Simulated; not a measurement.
# How long does CCSD(T) take for C2H7BSeSi?

C2H7BSeSi has 12 atoms, and is taken here as neutral and with spin multiplicity 1. A run at the CCSD(T)/def2-TZVPP level (281 basis functions) needed 6.8 min, on 4 threads of an Arm Neoverse V1. Every run below took under ten minutes.

Neighbour distances include: C–Se 1.98 to 2.00 Å, B–Se 2.25 Å, Si–C 1.87 Å, C–C 1.47 Å. Single points, computed with an electronic-structure code. Each one ran with 4 threads of an Arm Neoverse V1.

| Method | Basis | Energy (hartree) | Correlation energy (hartree) | HOMO–LUMO gap (eV) | Dipole (D) | Wall time | Notes |
| --- | --- | --- | --- | --- | --- | --- | --- |
| LDA | def2-TZVPP (281 functions) | −2790.70834 | – | 4.09 | – | 2.1 s |  |
| revPBE-D4 | def2-TZVPP (281 functions) | −2796.08098 | – | 4.17 | – | 3.5 s |  |
| B97M-V | def2-TZVPP (281 functions) | −2795.84025 | – | 4.64 | – | 16 s |  |
| r²SCAN-D4 | def2-TZVPP (281 functions) | −2796.23505 | – | 4.55 | 2.12 | 7.5 s | also forces |
| HSE06-D4 | def2-TZVPP (281 functions) | −2795.79501 | – | 5.38 | – | 6.5 s |  |
| PBE0-D4 | def2-TZVPP (281 functions) | −2795.80612 | – | 6.15 | – | 6.5 s |  |
| r²SCAN0-D4 | def2-TZVPP (281 functions) | −2796.21734 | – | 6.41 | – | 9.0 s |  |
| PBE-QIDH | def2-TZVPP (281 functions) | −2795.38152 | – | – | – | 11 s | 17 frozen orbitals |
| MP2 | def2-QZVPP (540 functions) | −2794.53272 | −1.18850 | – | – | 51 s | 17 frozen orbitals |
| RPA@PBE | def2-TZVPP (281 functions) | −2794.63067 | −1.41198 | – | – | 8.5 s | 17 frozen orbitals |
| CCSD(T) | def2-TZVPP (281 functions) | −2794.21308 | −0.92984 | – | – | 6.8 min | 17 frozen orbitals |

On like hardware and at like settings, PBE-QIDH/def2-TZVPP took about 5.0 times as long as LDA/def2-TZVPP, RPA@PBE/def2-TZVPP about 4.0 times and CCSD(T)/def2-TZVPP about 190 times. No ratio to LDA/def2-TZVPP is drawn for r²SCAN-D4/def2-TZVPP or MP2/def2-QZVPP, since the runs differ in settings.

Each time is the wall time of a single run on a shared host, where other jobs can slow it. The times of the program are those of a development build of December 2026. Unless noted, its times include a search for a lower state from other starts. The results hold for the settings shown, and need not be converged.
